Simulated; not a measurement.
# C6H3ClZr at 11 levels of theory: results, times and hardware

C6H3ClZr (SMILES C#[C][Zr]([Cl])([C]#C)[C]#C) has 11 atoms, and is taken here as neutral and with spin multiplicity 1. A run at the CCSD(T)/def2-SVP level (148 basis functions) needed 47 s, on 4 threads of an Arm Neoverse V1. Every run below took under a minute.

Neighbour distances: Zr–Cl 2.33 Å, Zr–C 2.16 Å, C–C 1.22 Å, C–H 1.07 Å. Single points, run with an electronic-structure code. Settings: core potential. Hardware for each run: 4 threads of an Arm Neoverse V1.

| Method | Basis | Energy (hartree) | Correlation energy (hartree) | HOMO–LUMO gap (eV) | Dipole (D) | Wall time | Notes |
| --- | --- | --- | --- | --- | --- | --- | --- |
| LDA | def2-TZVPP (326 functions) | −733.96075 | – | 3.59 | – | 2.6 s |  |
| revPBE-D4 | def2-TZVPP (326 functions) | −737.63321 | – | 3.64 | – | 4.5 s |  |
| B97M-V | def2-TZVPP (326 functions) | −737.61825 | – | 4.01 | – | 19 s |  |
| r²SCAN-D4 | def2-TZVPP (326 functions) | −737.56533 | – | 3.99 | 1.83 | 10 s | also forces |
| HSE06-D4 | def2-TZVPP (326 functions) | −737.23357 | – | 4.77 | – | 8.0 s |  |
| LC-ωPBE | def2-TZVPP (326 functions) | −737.37858 | – | 10.40 | – | 6.0 s |  |
| PBE0-D4 | def2-TZVPP (326 functions) | −737.25542 | – | 5.53 | – | 7.5 s |  |
| B2PLYP | def2-TZVPP (326 functions) | −737.30671 | – | – | – | 17 s | 11 frozen orbitals |
| MP2 | def2-TZVPP (326 functions) | −736.44379 | −1.41835 | – | – | 9.5 s | 11 frozen orbitals |
| RPA@PBE | def2-TZVPP (326 functions) | −737.15339 | −2.22444 | – | – | 13 s | 11 frozen orbitals |
| CCSD(T) | def2-SVP (148 functions) | −735.79265 | −1.20234 | – | – | 47 s | 11 frozen orbitals |

At the same numerical settings on the same kind of machine, B2PLYP/def2-TZVPP took about 6.3 times as long as LDA/def2-TZVPP, MP2/def2-TZVPP about 3.6 times and RPA@PBE/def2-TZVPP about 4.8 times. No ratio to LDA/def2-TZVPP is drawn for r²SCAN-D4/def2-TZVPP or CCSD(T)/def2-SVP, since the runs differ in settings.

The CCSD(T)/def2-SVP run was launched with `dft run in.yaml --threads 4 --pin off --events-out ev --progress --plain --max-ram 11315MiB`.

Times are wall-clock times, each measured once on a host shared with other jobs, which makes it rough. The times of the program are those of a development build of December 2026. Unless noted, its times include a search for a lower state from other starts. Results belong to these settings; their convergence is not shown here.
